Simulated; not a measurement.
The cost of calculations on CH9NSi2

CH9NSi2 (SMILES NC([SiH3])[SiH3]) has 13 atoms, and is taken here as neutral and with spin multiplicity 1. A run at the CCSD(T)/def2-TZVPP level (272 basis functions) needed 35 s, on 4 threads of an Intel Xeon 6975P-C (Granite Rapids). Every run below took under a minute.

Neighbour distances include: Si–C 1.88 to 1.89 Å, C–N 1.47 Å, Si–H 1.49 Å, N–H 1.01 Å. Single points, run with an electronic-structure code. Hardware for each run: 4 threads of an Intel Xeon 6975P-C (Granite Rapids).

Method      Basis                       Energy (hartree)  Correlation energy (hartree)  HOMO–LUMO gap (eV)  Dipole (D)  Wall time  Notes
BLYP-D4     def2-TZVPP (272 functions)  −677.25122        –                             4.80                –           1.1 s
revPBE-D4   def2-TZVPP (272 functions)  −677.16787        –                             4.87                –           1.1 s
B97M-V      def2-TZVPP (272 functions)  −677.13413        –                             5.37                –           3.6 s
r²SCAN-D4   def2-TZVPP (272 functions)  −677.18033        –                             5.50                0.87        2.4 s      also forces
HSE06-D4    def2-TZVPP (272 functions)  −676.91657        –                             6.18                –           2.0 s
PBE0-D4     def2-TZVPP (272 functions)  −676.93657        –                             6.96                –           1.6 s
r²SCANh-D4  def2-TZVPP (272 functions)  −677.17360        –                             6.26                –           2.5 s
B2PLYP      def2-TZVPP (272 functions)  −676.96033        –                             –                   –           3.0 s      12 frozen orbitals
MP2         def2-QZVPP (524 functions)  −676.18175        −0.69765                      –                   –           14 s       12 frozen orbitals
RPA@PBE     def2-TZVPP (272 functions)  −676.57798        −1.17269                      –                   –           2.9 s      12 frozen orbitals
CCSD(T)     def2-TZVPP (272 functions)  −676.20020        −0.73906                      –                   –           35 s       12 frozen orbitals

On like hardware and at like settings, B2PLYP/def2-TZVPP took about 2.7 times as long as BLYP-D4/def2-TZVPP, RPA@PBE/def2-TZVPP about 2.5 times and CCSD(T)/def2-TZVPP about 30 times. No ratio to BLYP-D4/def2-TZVPP is drawn for r²SCAN-D4/def2-TZVPP or MP2/def2-QZVPP, since the runs differ in settings.

The CCSD(T)/def2-TZVPP run was launched with:
    dft run in.yaml --threads 4 --pin off --events-out ev --progress --plain --max-ram 10444MiB

Each time is the wall time of a single run on a shared host, where other jobs can slow it. The program was a development build of December 2026, and later builds may differ in speed. Unless noted, its times include a search for a lower state from other starts. The results hold for the settings shown, and need not be converged.
